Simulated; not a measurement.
# The cost of calculations on Si26C26P

The system is a supercell of composition Si26C26P with a charge of −2 per cell. A run at the HSE06 level (53 atoms, 1×1×1 shifted k mesh) needed 1.8 min, on 8 threads of an Arm Neoverse V1, building on an earlier run. Every run below took under five minutes.

Cell: 53 atoms, edges of 9.291 Å, angles of 60°, 10.70 Å³ per atom. Single points with forces, run with an electronic-structure code. Settings: spin-polarised; total moment held. Hardware for each run: 8 threads of an Arm Neoverse V1.

| Method | Basis | k mesh | Gap (eV) | Largest force (eV/Å) | Net moment (μB) | Wall time | Notes |
| --- | --- | --- | --- | --- | --- | --- | --- |
| r²SCAN | PAW (an earlier set), 500 eV | 2×2×2 shifted | none | 0.538 | 1.00 | 60 s |  |
| HSE06 | PAW (an earlier set), 420 eV | 1×1×1 shifted | – | 0.612 | – | 1.8 min | started from an earlier run; also populations, field gradients and analysis of states |

No cost ratio is given, since the runs differ in settings. At one k point in this cell, the results of HSE06 may be off. The forces show that the atoms are well away from equilibrium.

The HSE06 run was launched with `dft run input.yaml --threads 8 --pin off --max-ram 18841MiB --backend cpu --events-out ev --progress --plain --runs-dir out`.

Each time is the wall time of a single run on a shared host, where other jobs can slow it. The times of the program are those of a development build of December 2026. With spin, its times can include a search for a lower state. The 1×1×1 mesh is coarse, and a denser one would cost more. Results belong to these settings; their convergence is not shown here.
